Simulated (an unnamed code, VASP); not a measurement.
# What r²SCAN cost for NaI

The system is a periodic cell of composition NaI. A relaxation of cell and atoms at the r²SCAN+rVV10 level (8 atoms, 4×4×4 k mesh) needed 23 s in the unnamed code, on 4 threads of an Arm Neoverse V2.

Starting cell: 8 atoms, edges of 6.409 Å, angles of 90°, 32.90 Å³ per atom. Relaxation of cell and atoms, computed with the unnamed code. Settings: plane waves to 500 eV with PAW; a 4×4×4 k mesh; no spin polarisation. r²SCAN+rVV10 took 23 s on 4 threads of an Arm Neoverse V2. Result: relaxed volume 32.78 Å³/atom, gap 4.46 eV.

The cell is the same as at the start above. Single point with forces, stress and fields on a grid, run with VASP 6.6.1. Settings: plane waves to 520 eV with PAW (I, Na_pv); a 4×4×4 k mesh; no spin polarisation; PBEsol. Result: gap 3.58 eV, pressure 0.0 GPa, largest force 0.011 eV/Å.

A busy host probably lengthened the run of PBEsol.

The r²SCAN+rVV10 run was launched with `dft run input.yaml --threads 4 --pin off --max-ram 4608MiB --backend cpu --events-out ev --progress --plain --runs-dir out`.

Times are wall-clock times, each measured once on a shared host, where other jobs can slow it. The times of the unnamed code are those of a development build of December 2026. Gaps are read on the k mesh, which can miss the band edges. The results hold for the settings shown, and need not be converged.
